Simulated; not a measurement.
# How long does CCSD(T) take for CH7N3?

CH7N3 (SMILES NCNN) has 11 atoms, and is taken here as neutral and with spin multiplicity 1. A run at the CCSD(T)/def2-SVP level (91 basis functions) finished in 22 s, on 1 thread of an Intel Xeon at 2.5 GHz (Skylake/Cascade Lake).

Neighbour distances: N–N 1.40 Å, C–N 1.44 to 1.45 Å, N–H 1.02 Å, C–H 1.10 to 1.11 Å. Single points, run with an electronic-structure code. Hardware for each run: 1 thread of an Intel Xeon at 2.5 GHz (Skylake/Cascade Lake).

| Method | Basis | Energy (hartree) | Correlation energy (hartree) | HOMO–LUMO gap (eV) | Dipole (D) | Wall time | Notes |
| --- | --- | --- | --- | --- | --- | --- | --- |
| PBE0 | def2-TZVPD (211 functions) | −206.37619 | – | 7.21 | 0.82 | 20 s | also forces |
| MP2 | def2-TZVPP (222 functions) | −206.14583 | −0.82011 | – | – | 20 s | 4 frozen orbitals |
| CCSD(T) | def2-SVP (91 functions) | −205.80469 | −0.72007 | – | – | 22 s | 4 frozen orbitals |

No ratio to PBE0/def2-TZVPD is drawn for MP2/def2-TZVPP or CCSD(T)/def2-SVP, since the runs differ in settings.

Another geometry was used too. Neighbour distances: N–N 1.42 Å, C–N 1.44 to 1.46 Å, N–H 1.01 to 1.03 Å, C–H 1.09 to 1.10 Å. Single point, computed with an electronic-structure code. Settings: def2-SVP (91 functions); no search from other starts. r²SCAN-D4 took 4.5 s on 1 thread of an Intel Xeon at 2.5 GHz (Skylake/Cascade Lake). Result: energy −206.24578 hartree.

The CCSD(T)/def2-SVP run was launched with `dft run input.yaml --threads 1 --pin off --max-ram 2610MiB --events-out events.jsonl --progress --plain --runs-dir runs`.

Each time is the wall time of a single run on a host shared with other jobs, which makes it rough. The program was a development build of December 2026, and later builds may differ in speed. Unless noted, its times include a search for a lower state from other starts. Results belong to these settings; their convergence is not shown here.
